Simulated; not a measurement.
# Timings for CH3BClFO: PBE, CCSD(T) and more

CH3BClFO has 8 atoms, and is taken here as neutral and with spin multiplicity 1. A run at the CCSD(T)/def2-TZVPP level (208 basis functions) needed 82 s, on 4 threads of an Intel Xeon at 2.5 GHz. Every run below took under five minutes.

Neighbour distances include: B–F 1.31 Å, C–O 1.53 Å, B–O 1.32 Å, B–C 1.50 Å. No bond of normal length joins CH2BFO and HCl, which come within 2.66 Å. The geometry need not be a minimum. Single points, computed with an electronic-structure code. Each one ran with 4 threads of an Intel Xeon at 2.5 GHz.

| Method | Basis | Energy (hartree) | Correlation energy (hartree) | HOMO–LUMO gap (eV) | Wall time | Notes |
| --- | --- | --- | --- | --- | --- | --- |
| LDA | def2-TZVPP (208 functions) | −696.88342 | – | – | 1.6 s |  |
| PBE-D4 | def2-TZVPP (208 functions) | −699.74361 | – | – | 2.3 s |  |
| B97M-V | def2-TZVPP (208 functions) | −700.02927 | – | – | 6.5 s |  |
| r²SCAN-D4 | def2-TZVPP (208 functions) | −700.04552 | – | – | 3.3 s |  |
| HF | STO-3G (32 functions) | −689.99692 | – | – | 0.31 s |  |
| B3LYP-D4 | def2-TZVPP (208 functions) | −700.22348 | – | – | 3.1 s |  |
| PBE0-D4 | def2-TZVPP (208 functions) | −699.78579 | – | 8.72 | 3.4 s |  |
| ωB97M-V | def2-TZVPP (208 functions) | −700.09603 | – | – | 7.5 s |  |
| PBE-QIDH | def2-TZVPP (208 functions) | −699.66636 | – | – | 6.0 s | 9 frozen orbitals |
| MP2 | def2-QZVPP (388 functions) | −699.31191 | −1.02456 | – | 25 s | 9 frozen orbitals |
| RPA@PBE | def2-TZVPP (208 functions) | −699.69541 | −1.48684 | – | 5.5 s | 9 frozen orbitals |
| CCSD(T) | def2-TZVPP (208 functions) | −699.27600 | −1.01245 | – | 82 s | 9 frozen orbitals |

With matching settings and hardware, PBE-QIDH/def2-TZVPP took about 2.7 times as long as PBE-D4/def2-TZVPP, RPA@PBE/def2-TZVPP about 2.5 times and CCSD(T)/def2-TZVPP about 36 times. No ratio to PBE-D4/def2-TZVPP is drawn for MP2/def2-QZVPP, since the runs differ in settings.

The CCSD(T)/def2-TZVPP run was launched with `dft run in.yaml --threads 4 --pin off --events-out ev --progress --plain --max-ram 9574MiB`.

Times are wall-clock times, each measured once on a host shared with other jobs, which makes it rough. The times of the program are those of a development build of December 2026. Unless noted, its times include a search for a lower state from other starts. The results hold for the settings shown, and need not be converged.
